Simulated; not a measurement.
# How long does CCSD(T) take for KBNH3?

KBNH3 has 6 atoms, and is taken here as neutral and with spin multiplicity 1. A run at the CCSD(T)/def2-TZVPP level (137 basis functions) finished in 27 s, on 1 thread of an Arm Neoverse V1.

Neighbour distances include: K–N 2.46 Å, K–B 2.90 Å, B–N 1.38 Å, K–H 2.52 Å. Single points, computed with an electronic-structure code. Each one ran with 1 thread of an Arm Neoverse V1.
- PBE0 (def2-TZVPD, 137 functions; also forces): 5.7 s; energy −681.12456 hartree, HOMO–LUMO gap 4.63 eV, dipole 8.35 D
- CCSD(T) (def2-TZVPP, 137 functions; 7 frozen orbitals): 27 s; energy −680.64169 hartree, correlation energy −0.54438 hartree

No ratio is drawn from the two times, since the runs differ in settings.

Another geometry was used too. Neighbour distances include: K–N 2.34 Å, K–B 2.71 Å, B–N 1.37 Å, K–H 2.28 Å. Single point, run with an electronic-structure code. Settings: def2-SVP (67 functions); no search from other starts. r²SCAN-D4 took 2.5 s on 1 thread of an Arm Neoverse V1. Result: energy −681.13807 hartree.

The CCSD(T)/def2-TZVPP run was launched with `dft run input.yaml --threads 1 --pin off --max-ram 2610MiB --events-out events.jsonl --progress --plain --runs-dir runs`.

Times are wall-clock times, each measured once on a shared host, where other jobs can slow it. The program was a development build of December 2026, and later builds may differ in speed. Unless noted, its times include a search for a lower state from other starts. The results hold for the settings shown, and need not be converged.
